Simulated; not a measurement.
# What PBE and r²SCAN cost for Pt2Ga3

The system is a crystal of composition Pt2Ga3. A run at the r²SCAN level (5 atoms, 8×8×8 k mesh) needed 50 s, on 1 thread of an Intel Xeon Platinum 8259CL (Cascade Lake). Every run below took under five minutes.

Starting cell: 5 atoms, space group Cmmm, edges of 5.161, 5.161 and 4.028 Å, angles of 90°, 90° and 116.2°, 19.25 Å³ per atom. Relaxation of cell and atoms, run with an electronic-structure code. Settings: plane waves to 420 eV with PAW; an 8×8×8 k mesh; no spin polarisation. PBE took 2.4 min on 1 thread of an Intel Xeon Platinum 8259CL (Cascade Lake). Result: relaxed volume 19.31 Å³/atom, no gap.

Another cell: 5 atoms, space group Cmmm, edges of 5.189, 5.189 and 4.010 Å, angles of 90°, 90° and 116.6°, 19.31 Å³ per atom. Single point with forces and stress, run with an electronic-structure code. Settings: plane waves to 500 eV with PAW; an 8×8×8 k mesh; no spin polarisation. r²SCAN took 50 s on 1 thread of an Intel Xeon Platinum 8259CL (Cascade Lake). Result: no gap, pressure −3.9 GPa, largest force 0.083 eV/Å.

The r²SCAN run was launched with `dft run input.yaml --threads 1 --pin off --max-ram 2560MiB --backend cpu --events-out ev --progress --plain --runs-dir out`.

Each time is the wall time of a single run on a host shared with other jobs, which makes it rough. The program was a development build of December 2026, and later builds may differ in speed. Results belong to these settings; their convergence is not shown here.
